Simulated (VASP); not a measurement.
# CoSi at 2 levels of theory: results, times and hardware

The system is a crystal of composition CoSi. A relaxation of cell and atoms at the r²SCAN level (2 atoms, 14×14×14 k mesh) needed 7.7 min in VASP, with 1 MPI rank on an AMD EPYC 7R13 (Zen 3).

Starting cell: 2 atoms, space group Fm-3m, edges of 3.242 Å, angles of 60°, 12.05 Å³ per atom. Relaxations of cell and atoms, run with VASP 6.6.1. Settings: no spin polarisation.
- PBE (plane waves to 600 eV with PAW (Co, Si); 15×15×15 mesh): 3.4 min with 1 MPI rank on an Intel Xeon Platinum 8175M (Skylake); relaxed volume 12.67 Å³/atom, no gap
- r²SCAN (plane waves to 660 eV with PAW (Co, Si); 14×14×14 mesh): 7.7 min with 1 MPI rank on an AMD EPYC 7R13 (Zen 3); relaxed volume 12.41 Å³/atom, no gap

No ratio is drawn from the two times, since the runs differ in hardware and settings. The time of r²SCAN includes a first relaxation with PBE, which took 1.9 min.

Each step of the r²SCAN run was launched with `mpirun -np 1 vasp_std > vasp.out`.

Times are wall-clock times, each measured once on a host shared with other jobs, which makes it rough. The results hold for the settings shown, and need not be converged.
